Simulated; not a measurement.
# C11H14OZr at 2 levels of theory: results, times and hardware

C11H14OZr has 27 atoms, and is taken here with a charge of −1 and with spin multiplicity 2. A run at the r²SCAN0-D4/def2-mTZVPP level (336 basis functions) needed 8.5 s, on one NVIDIA H100 GPU and 11 threads of an AMD EPYC 7R13 (Zen 3). Every run below took under ten seconds.

Neighbour distances include: Zr–O 1.90 Å, Zr–C 2.45 to 2.61 Å, C–O 1.48 Å, C–C 1.37 to 1.44 Å. The geometry need not be a minimum. Single point, run with an electronic-structure code. Settings: def2-mTZVPP (336 functions); unrestricted; no search from other starts; core potential. r²SCAN0-D4 took 8.5 s on one NVIDIA H100 GPU and 11 threads of an AMD EPYC 7R13 (Zen 3). Result: energy −549.72490 hartree.

Another geometry was used too. Neighbour distances include: Zr–O 1.94 Å, Zr–C 2.51 to 2.55 Å, C–O 1.38 Å, C–C 1.40 to 1.42 Å. Single point with forces, computed with an electronic-structure code. Settings: def2-mTZVP (308 functions); unrestricted; core potential. SVWN5 took 3.9 s on one NVIDIA H100 GPU and 11 threads of an AMD EPYC 7R13 (Zen 3). Result: energy −545.53107 hartree.

The r²SCAN0-D4/def2-mTZVPP run was launched with `dft run in.yaml --threads 11 --pin off --events-out ev --progress --plain --max-ram 166912MiB --backend cuda --devices 0, --max-vram 75GiB`.

Each time is the wall time of a single run on a shared host, where other jobs can slow it. The times of the program are those of a development build of December 2026. Unless noted, its times include a search for a lower state from other starts. The results hold for the settings shown, and need not be converged.
